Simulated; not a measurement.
# How long does r²SCAN take for AgTlS2?

The system is a crystal of composition AgTlS2. A run at the r²SCAN level (8 atoms, 6×4×4 k mesh) needed 40 s, on 2 threads of an Arm Neoverse V1. Every run below took under five minutes.

Cell: 8 atoms, space group Pmn2_1, edges of 4.219, 8.426 and 5.841 Å, angles of 90°, 25.96 Å³ per atom. Single points with forces and stress, computed with an electronic-structure code. Settings: a 6×4×4 k mesh; no spin polarisation. Hardware for each run: 2 threads of an Arm Neoverse V1.

| Method | Basis | Gap (eV) | Pressure (GPa) | Largest force (eV/Å) | Wall time | Notes |
| --- | --- | --- | --- | --- | --- | --- |
| PBE | PAW, 420 eV | none | 1.6 | 0.215 | 22 s | also bands on a path |
| r²SCAN | PAW, 500 eV | none | 0.0 | 0.003 | 40 s |  |

No ratio is drawn from the two times, since the runs differ in settings.

Starting cell: 8 atoms, space group Pmn2_1, edges of 4.176, 7.146 and 6.723 Å, angles of 90°, 25.08 Å³ per atom. Relaxation of cell and atoms, run with an electronic-structure code. Settings: plane waves to 500 eV with PAW; a 6×4×4 k mesh; no spin polarisation. r²SCAN+rVV10 took 1.9 min on 4 threads of an Arm Neoverse V2. Result: relaxed volume 25.50 Å³/atom, no gap.

The r²SCAN run was launched with `dft run input.yaml --threads 2 --pin off --max-ram 3686MiB --backend cpu --events-out ev --progress --plain --runs-dir out`.

Times are wall-clock times, each measured once on a shared host, where other jobs can slow it. The times of the program are those of a development build of December 2026. Results belong to these settings; their convergence is not shown here.
